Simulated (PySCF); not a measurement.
# The cost of calculations on C6H9FO

C6H9FO (SMILES OC1C2CC(F)C1C2) has 17 atoms, and is taken here as neutral and with spin multiplicity 1. An NMR calculation at the PBE0/pcSseg-1 level (181 basis functions) needed 20 s in PySCF, on 1 thread of an AMD EPYC 7B13 (Zen 3). Every run below took under a minute.

Neighbour distances include: C–F 1.38 Å, C–O 1.40 Å, C–C 1.53 to 1.55 Å, O–H 0.96 Å. NMR calculation, computed with PySCF 2.14.0 (with in-house routines). Settings: pcSseg-1 (181 functions); density fitting. PBE0 took 20 s on 1 thread of an AMD EPYC 7B13 (Zen 3). Result: mean C shielding 132.4 ppm, mean H shielding 29.35 ppm, HOMO–LUMO gap 9.06 eV.

Another geometry was used too. Neighbour distances include: C–F 1.37 Å, C–O 1.40 Å, C–C 1.53 to 1.55 Å, O–H 0.97 Å. NMR calculation, computed with PySCF 2.14.0 (with in-house routines). Settings: def2-SVP (157 functions); density fitting. OLYP took 27 s on 1 thread of an AMD EPYC 7B13 (Zen 3). Result: mean C shielding 138.8 ppm, mean H shielding 29.54 ppm, HOMO–LUMO gap 6.49 eV.

Times are wall-clock times, each measured once on a host shared with other jobs, which makes it rough. The results hold for the settings shown, and need not be converged.
